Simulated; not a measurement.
# Timings for C2H7AlO2: HF and r²SCAN

C2H7AlO2 has 12 atoms, and is taken here as neutral and with spin multiplicity 1. A run at the r²SCAN-D4/def2-SVP level (109 basis functions) needed 2.8 s, on 2 threads of an Intel Xeon at 2.5 GHz (Skylake/Cascade Lake). Every run below took under ten seconds.

Neighbour distances include: Al–O 1.75 to 1.97 Å, Al–C 2.37 Å, C–O 1.36 to 1.46 Å, C–C 1.52 Å. Single points, run with an electronic-structure code. Hardware for each run: 2 threads of an Intel Xeon at 2.5 GHz (Skylake/Cascade Lake).
- r²SCAN-D4 (def2-SVP, 109 functions; no search from other starts): 2.8 s; energy −472.94033 hartree
- HF (STO-3G, 36 functions): 0.51 s; energy −465.64830 hartree

No cost ratio is given, since the runs differ in settings.

The r²SCAN-D4/def2-SVP run was launched with `dft run input.yaml --threads 2 --pin off --max-ram 4350MiB --events-out events.jsonl --progress --plain --runs-dir runs`.

Times are wall-clock times, each measured once on a host shared with other jobs, which makes it rough. The program was a development build of December 2026, and later builds may differ in speed. Unless noted, its times include a search for a lower state from other starts. Results belong to these settings; their convergence is not shown here.
